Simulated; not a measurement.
# How long does r²SCANh take for CH6GeTe?

CH6GeTe has 9 atoms, and is taken here with a charge of −1 and with spin multiplicity 2. A run at the r²SCANh/STO-3G level (56 basis functions) took 1.1 s, on 4 threads of an Arm Neoverse V2. Every run below took under ten seconds.

Neighbour distances: Ge–Te 2.72 Å, C–Te 2.19 Å, Ge–H 1.42 to 1.69 Å, C–H 1.00 to 1.07 Å. The geometry need not be a minimum. Single point, run with an electronic-structure code. Settings: STO-3G (56 functions); unrestricted. r²SCANh took 1.1 s on 4 threads of an Arm Neoverse V2. Result: energy −8643.64804 hartree.

Another geometry was used too. Neighbour distances: Ge–Te 2.50 Å, C–Te 2.20 Å, Ge–H 1.39 to 1.65 Å, C–H 0.93 to 1.10 Å. The geometry need not be a minimum. Single point with forces, run with an electronic-structure code. Settings: def2-TZVP (165 functions); restricted open-shell; core potential. wPBEh took 8.0 s on 4 threads of an Arm Neoverse V2. Result: energy −2386.38243 hartree.

The r²SCANh/STO-3G run was launched with `dft run in.yaml --threads 4 --pin off --events-out ev --progress --plain --max-ram 10444MiB`.

Each time is the wall time of a single run on a host shared with other jobs, which makes it rough. The program was a development build of December 2026, and later builds may differ in speed. Unless noted, its times include a search for a lower state from other starts. The results hold for the settings shown, and need not be converged.
